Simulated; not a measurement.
# C5H5NSSi at 3 levels of theory: results, times and hardware

C5H5NSSi (SMILES N#Cc1cscc1[SiH3]) has 13 atoms, and is taken here as neutral and with spin multiplicity 1. A run at the CCSD(T)/def2-SVP level (145 basis functions) finished in 37 s, on 2 threads of an Intel Xeon at 2.7 GHz. Every run below took under a minute.

Neighbour distances include: C–S 1.71 to 1.72 Å, Si–C 1.88 Å, C–N 1.16 Å, C–C 1.37 to 1.44 Å. Single points, computed with an electronic-structure code. Each one ran with 2 threads of an Intel Xeon at 2.7 GHz.
- MP2 (def2-TZVPP, 340 functions; 16 frozen orbitals): 20 s; energy −934.51312 hartree, correlation energy −1.26212 hartree
- CCSD(T) (def2-SVP, 145 functions; 16 frozen orbitals): 37 s; energy −933.85433 hartree, correlation energy −1.12415 hartree

No ratio is drawn from the two times, since the runs differ in settings.

Another geometry was used too. Neighbour distances include: C–S 1.71 to 1.73 Å, Si–C 1.88 Å, C–N 1.15 Å, C–C 1.36 to 1.43 Å. Single point, computed with an electronic-structure code. Settings: def2-SVP (145 functions); no search from other starts. r²SCAN-D4 took 7.2 s on 2 threads of an Intel Xeon at 2.5 GHz (Skylake/Cascade Lake). Result: energy −935.35149 hartree, HOMO–LUMO gap 4.59 eV.

The CCSD(T)/def2-SVP run was launched with `dft run input.yaml --threads 2 --pin off --max-ram 5220MiB --events-out events.jsonl --progress --plain --runs-dir runs`.

Each time is the wall time of a single run on a shared host, where other jobs can slow it. The times of the program are those of a development build of December 2026. Unless noted, its times include a search for a lower state from other starts. Results belong to these settings; their convergence is not shown here.
